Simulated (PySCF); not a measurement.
What PBE and PBE0 cost for C3H11GeNSi

C3H11GeNSi (SMILES C=C[CH2][GeH2][NH][SiH3]) has 17 atoms, and is taken here as neutral and with spin multiplicity 1. An NMR calculation at the PBE0/pcSseg-1 level (188 basis functions) needed 74 s in PySCF, on 1 thread of an Intel Xeon at 2.5 GHz.

Neighbour distances include: Ge–N 1.84 Å, Ge–C 1.97 Å, Si–N 1.73 Å, C–C 1.34 to 1.49 Å. NMR calculations, computed with PySCF 2.14.0 (with in-house routines). Settings: pcSseg-1 (188 functions); density fitting. Each one ran with 1 thread of an Intel Xeon at 2.5 GHz.

Method  Mean C shielding (ppm)  Mean H shielding (ppm)  HOMO–LUMO gap (eV)  Wall time  Notes
PBE     83.8                    27.15                   4.65                1.8 min
PBE0    87.5                    27.26                   6.99                74 s       continuum solvent, tetrahydrofuran

No ratio is drawn from the two times, since the runs differ in settings.

Times are wall-clock times, each measured once on a shared host, where other jobs can slow it. The results hold for the settings shown, and need not be converged.
